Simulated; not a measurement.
# Timings for LiAlBH3O: PBE, CCSD(T) and more

LiAlBH3O has 7 atoms, and is taken here as neutral and with spin multiplicity 1. A run at the CCSD(T)/def2-TZVPP level (165 basis functions) took 20 s, on 2 threads of an Arm Neoverse V2. Every run below took under a minute.

Neighbour distances include: Al–B 2.17 Å, Li–Al 2.55 Å, B–O 1.43 Å, Li–O 1.89 Å. Single points, run with an electronic-structure code. Settings: def2-TZVPP (165 functions). Each one ran with 2 threads of an Arm Neoverse V2.

| Method | Energy (hartree) | Correlation energy (hartree) | HOMO–LUMO gap (eV) | Wall time | Notes |
| --- | --- | --- | --- | --- | --- |
| PBE-D4 | −351.58570 | – | – | 1.7 s |  |
| r²SCAN-D4 | −351.77687 | – | – | 3.0 s |  |
| B3LYP-D4 | −351.91253 | – | – | 2.0 s |  |
| PBE0-D4 | −351.61742 | – | 2.37 | 2.0 s |  |
| ωB97M-V | −351.79988 | – | – | 7.5 s |  |
| CCSD(T) | −351.21484 | −0.51342 | – | 20 s | 7 frozen orbitals |

With matching settings and hardware, r²SCAN-D4 took about 1.7 times as long as PBE-D4, ωB97M-V about 4.4 times and CCSD(T) about 11 times.

The CCSD(T) run was launched with `dft run in.yaml --threads 2 --pin off --events-out ev --progress --plain --max-ram 4352MiB`.

Times are wall-clock times, each measured once on a shared host, where other jobs can slow it. The times of the program are those of a development build of December 2026. Unless noted, its times include a search for a lower state from other starts. The results hold for the settings shown, and need not be converged.
